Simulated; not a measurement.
# Timings for GaAlHS: PBE, CCSDT(Q) and more

GaAlHS has 4 atoms, and is taken here as neutral and with spin multiplicity 6, which need not be its ground state. A run at the CCSDT(Q)/cc-pVDZ level (68 basis functions) took 2.6 min, on 1 thread of an Arm Neoverse V2. Every run below took under five minutes.

Neighbour distances: Ga–S 2.23 Å, Ga–Al 2.39 Å, Al–H 1.59 Å. Single points, computed with an electronic-structure code. Hardware for each run: 1 thread of an Arm Neoverse V2.

| Method | Basis | Energy (hartree) | Correlation energy (hartree) | Wall time | Notes |
| --- | --- | --- | --- | --- | --- |
| PBE | cc-pVDZ (68 functions) | −2565.21918 | – | 38 s | unrestricted |
| r²SCAN | cc-pVDZ (68 functions) | −2565.75484 | – | 96 s | unrestricted |
| HF | cc-pVDZ (68 functions) | −2563.07289 | – | 11 s | unrestricted |
| B3LYP | cc-pVDZ (68 functions) | −2565.89508 | – | 43 s | unrestricted |
| PBE0 | cc-pVDZ (68 functions) | −2565.31094 | – | 22 s | unrestricted |
| ωB97M-V | cc-pVDZ (68 functions) | −2565.65485 | – | 84 s | unrestricted |
| B2PLYP | cc-pVDZ (68 functions) | −2565.12867 | – | 34 s | 24 frozen orbitals; unrestricted |
| MP2 | 6-31G (57 functions) | −2562.76733 | −0.06277 | 14 s | 24 frozen orbitals; unrestricted |
| RPA@PBE | cc-pVDZ (68 functions) | −2563.42059 | −0.40371 | 35 s | 24 frozen orbitals; unrestricted |
| MRCISD+Q(13,11) | cc-pVDZ (68 functions) | −2563.29586 | – | 88 s | frozen core; restricted open-shell |
| CCSD(T) | cc-pVDZ (68 functions) | −2563.29957 | −0.22677 | 58 s | 24 frozen orbitals; unrestricted |
| CCSDT(Q) | cc-pVDZ (68 functions) | −2563.30267 | −0.22987 | 2.6 min | 24 frozen orbitals; unrestricted |

No ratio to PBE/cc-pVDZ is drawn for the higher levels, because of different settings or searches for a lower state. CCSDT(Q)/cc-pVDZ lies 3.10 millihartree below CCSD(T)/cc-pVDZ.

The CCSDT(Q)/cc-pVDZ run was launched with `dft run in.yaml --threads 1 --pin off --events-out ev --progress --plain --max-ram 2393MiB`.

Times are wall-clock times, each measured once on a host shared with other jobs, which makes it rough. The times of the program are those of a development build of December 2026. Unless noted, its times include a search for a lower state from other starts. The results hold for the settings shown, and need not be converged.
